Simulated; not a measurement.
# BSi2H7SO2: results and run times by method

BSi2H7SO2 (SMILES [SiH3]OB(S)O[SiH3]) has 13 atoms, and is taken here as neutral and with spin multiplicity 1. A run at the CCSD(T)/def2-TZVPP level (317 basis functions) needed 11 s, on one NVIDIA H100 GPU and 2 threads of an AMD EPYC 7R13 (Zen 3). Every run below took under a minute.

Neighbour distances include: Si–O 1.64 to 1.65 Å, B–S 1.82 Å, B–O 1.36 Å, S–H 1.34 Å. Single points, computed with an electronic-structure code. Each run used one NVIDIA H100 GPU and 2 threads of an AMD EPYC 7R13 (Zen 3).

| Method | Basis | Energy (hartree) | Correlation energy (hartree) | HOMO–LUMO gap (eV) | Dipole (D) | Wall time | Notes |
| --- | --- | --- | --- | --- | --- | --- | --- |
| PBE-D4 | def2-TZVPP (317 functions) | −1156.31389 | – | 5.16 | 1.77 | 5.5 s | also forces |
| r²SCAN-D4 | def2-TZVPP (317 functions) | −1156.82630 | – | 5.85 | 1.82 | 5.5 s | also forces |
| B3LYP-D4 | def2-TZVPP (317 functions) | −1157.08621 | – | 6.74 | 1.89 | 7.5 s | also forces |
| PBE0-D4 | def2-TZVPP (317 functions) | −1156.41696 | – | 7.22 | – | 4.2 s |  |
| ωB97X-V | def2-TZVPP (317 functions) | −1156.78850 | – | 11.53 | – | 8.1 s |  |
| B2PLYP | def2-TZVPP (317 functions) | −1156.50574 | – | – | – | 9.5 s | 18 frozen orbitals |
| MP2 | def2-QZVPP (591 functions) | −1155.32231 | −1.06365 | – | – | 8.0 s | 18 frozen orbitals |
| CCSD(T) | def2-TZVPP (317 functions) | −1155.30613 | −1.08628 | – | – | 11 s | 18 frozen orbitals |

No ratio to PBE-D4/def2-TZVPP is drawn for the higher levels, because of different settings or a GPU on a shared host. A busy host probably lengthened these runs.

The CCSD(T)/def2-TZVPP run was launched with `dft run in.yaml --threads 2 --pin off --events-out ev --progress --plain --max-ram 22528MiB --backend cuda --devices 0, --max-vram 18GiB`.

Times are wall-clock times, each measured once on a host shared with other jobs, which makes it rough. Other jobs may have used the GPU too. The program was a development build of December 2026, and later builds may differ in speed. Unless noted, its times include a search for a lower state from other starts. The results hold for the settings shown, and need not be converged.
